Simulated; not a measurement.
How long does CCSD(T) take for CH4GeSe?

CH4GeSe (SMILES [GeH3][CH]=[Se]) has 7 atoms, and is taken here as neutral and with spin multiplicity 1. A run at the CCSD(T)/def2-TZVPP level (183 basis functions) needed 1.7 min, on 2 threads of an Arm Neoverse V1. Every run below took under five minutes.

Neighbour distances: C–Se 1.75 Å, Ge–C 1.95 Å, Ge–H 1.53 to 1.54 Å, C–H 1.09 Å. Single points, computed with an electronic-structure code. Each one ran with 2 threads of an Arm Neoverse V1.

Method     Basis                       Energy (hartree)  Correlation energy (hartree)  HOMO–LUMO gap (eV)  Dipole (D)  Wall time  Notes
LDA        def2-TZVPP (183 functions)  −4512.06264       –                             1.29                –           1.6 s
BLYP-D4    def2-TZVPP (183 functions)  −4519.11723       –                             1.35                –           3.1 s
B97M-V     def2-TZVPP (183 functions)  −4518.20998       –                             1.85                –           11 s
r²SCAN-D4  def2-TZVPP (183 functions)  −4518.98776       –                             1.61                1.53        6.0 s      also forces
HSE06-D4   def2-TZVPP (183 functions)  −4518.43955       –                             2.56                –           4.3 s
LC-ωPBE    def2-TZVPP (183 functions)  −4518.39715       –                             8.16                –           3.3 s
PBE0-D4    def2-TZVPP (183 functions)  −4518.43879       –                             3.34                –           4.0 s
B2PLYP     def2-TZVPP (183 functions)  −4518.24967       –                             –                   –           8.5 s      19 frozen orbitals
MP2        def2-QZVPP (355 functions)  −4516.73407       −1.27129                      –                   –           28 s       19 frozen orbitals
RPA@PBE    def2-TZVPP (183 functions)  −4516.41499       −1.10212                      –                   –           6.0 s      19 frozen orbitals
CCSD(T)    def2-TZVPP (183 functions)  −4516.11772       −0.74621                      –                   –           1.7 min    19 frozen orbitals

With matching settings and hardware, B2PLYP/def2-TZVPP took about 5.2 times as long as LDA/def2-TZVPP, RPA@PBE/def2-TZVPP about 3.6 times and CCSD(T)/def2-TZVPP about 63 times. No ratio to LDA/def2-TZVPP is drawn for r²SCAN-D4/def2-TZVPP or MP2/def2-QZVPP, since the runs differ in settings.

The CCSD(T)/def2-TZVPP run was launched with:
    dft run in.yaml --threads 2 --pin off --events-out ev --progress --plain --max-ram 4352MiB

Each time is the wall time of a single run on a shared host, where other jobs can slow it. The times of the program are those of a development build of December 2026. Unless noted, its times include a search for a lower state from other starts. Results belong to these settings; their convergence is not shown here.
